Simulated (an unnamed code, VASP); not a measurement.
# Hg2I3Br at 2 levels of theory: results, times and hardware

The system is a crystal of composition Hg2I3Br. A relaxation of cell and atoms at the r²SCAN+rVV10 level (6 atoms, 6×6×2 k mesh) took 1.7 min in the unnamed code, on 2 threads of an Intel Xeon Platinum 8375C (Ice Lake).

Starting cell: 6 atoms, space group P-3m1, edges of 4.352, 4.352 and 11.842 Å, angles of 90°, 90° and 120°, 32.37 Å³ per atom. Relaxation of cell and atoms, run with the unnamed code. Settings: plane waves to 500 eV with PAW; a 6×6×2 k mesh; no spin polarisation. r²SCAN+rVV10 took 1.7 min on 2 threads of an Intel Xeon Platinum 8375C (Ice Lake). Result: relaxed volume 33.33 Å³/atom, no gap.

Starting cell: 6 atoms, space group P1, edges of 4.336, 4.391 and 11.792 Å, angles of 90.1°, 89.2° and 119.7°, 32.49 Å³ per atom. Relaxation of cell and atoms, run with VASP 6.6.1. Settings: plane waves to 500 eV with PAW (Br, Hg, I); a 6×6×2 k mesh; no spin polarisation; PBEsol with 1 MPI rank on an AMD EPYC (Zen 5). Result: relaxed volume 34.92 Å³/atom, no gap.

The r²SCAN+rVV10 run was launched with `dft run input.yaml --threads 2 --pin off --max-ram 2211MiB --backend cpu --events-out ev --progress --plain --runs-dir out`.

Each time is the wall time of a single run on a shared host, where other jobs can slow it. The times of the unnamed code are those of a development build of December 2026. Results belong to these settings; their convergence is not shown here.
